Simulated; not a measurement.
# What PBE and CCSD(T) cost for C2H3NS

C2H3NS has 7 atoms, and is taken here with a charge of +1 and with spin multiplicity 2. A run at the CCSD(T)/def2-TZVPP level (177 basis functions) took 2.1 min, on 2 threads of an AMD EPYC 7B13 (Zen 3). Every run below took under five minutes.

Neighbour distances include: C–S 1.71 Å, C–N 1.25 to 1.52 Å, C–C 1.44 Å, S–H 1.34 Å. Single points, run with an electronic-structure code. Settings: unrestricted. Each run used 2 threads of an AMD EPYC 7B13 (Zen 3).

| Method | Basis | Energy (hartree) | Correlation energy (hartree) | Wall time | Notes |
| --- | --- | --- | --- | --- | --- |
| PBE-D4 | def2-TZVPP (177 functions) | −530.27115 | – | 6.0 s |  |
| r²SCAN-D4 | def2-TZVPP (177 functions) | −530.49307 | – | 9.5 s |  |
| B3LYP-D4 | def2-TZVPP (177 functions) | −530.61592 | – | 9.5 s |  |
| PBE0-D4 | def2-TZVPP (177 functions) | −530.29967 | – | 9.5 s |  |
| ωB97M-V | def2-TZVPP (177 functions) | −530.51454 | – | 28 s |  |
| B2PLYP | def2-TZVPP (177 functions) | −530.34845 | – | 12 s | 8 frozen orbitals |
| MP2 | def2-QZVPP (331 functions) | −529.81494 | −0.67556 | 61 s | 8 frozen orbitals |
| CCSD(T) | def2-TZVPP (177 functions) | −529.83289 | −0.71036 | 2.1 min | 8 frozen orbitals |

No ratio to PBE-D4/def2-TZVPP is drawn for the higher levels, because of different settings or searches for a lower state. ⟨S²⟩ of the unrestricted determinant reaches 0.95, against 0.75 for a pure spin state.

The CCSD(T)/def2-TZVPP run was launched with `dft run in.yaml --threads 2 --pin off --events-out ev --progress --plain --max-ram 4352MiB`.

Each time is the wall time of a single run on a shared host, where other jobs can slow it. The program was a development build of December 2026, and later builds may differ in speed. Unless noted, its times include a search for a lower state from other starts. Results belong to these settings; their convergence is not shown here.
